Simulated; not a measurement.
# What HF and r²SCAN cost for SnSi2H4F

SnSi2H4F (SMILES F[SiH2][SiH]=[SnH+]) has 8 atoms, and is taken here with a charge of +1 and with spin multiplicity 1. A run at the r²SCAN-D4/def2-SVP level (96 basis functions) took 5.7 s, on 1 thread of an Arm Neoverse N1. Every run below took under ten seconds.

Neighbour distances include: Sn–Si 2.72 Å, Si–Si 2.43 Å, Si–F 1.69 Å, Sn–H 2.12 Å. Single points, computed with an electronic-structure code. Each one ran with 1 thread of an Arm Neoverse N1.
- r²SCAN-D4 (def2-SVP, 96 functions; no search from other starts; core potential): 5.7 s; energy −894.97865 hartree, HOMO–LUMO gap 2.76 eV
- HF (STO-3G, 54 functions): 1.4 s; energy −6634.61594 hartree

No ratio is drawn from the two times, since the runs differ in settings.

The r²SCAN-D4/def2-SVP run was launched with `dft run input.yaml --threads 1 --pin off --max-ram 2610MiB --events-out events.jsonl --progress --plain --runs-dir runs`.

Each time is the wall time of a single run on a shared host, where other jobs can slow it. The program was a development build of December 2026, and later builds may differ in speed. Unless noted, its times include a search for a lower state from other starts. The results hold for the settings shown, and need not be converged.
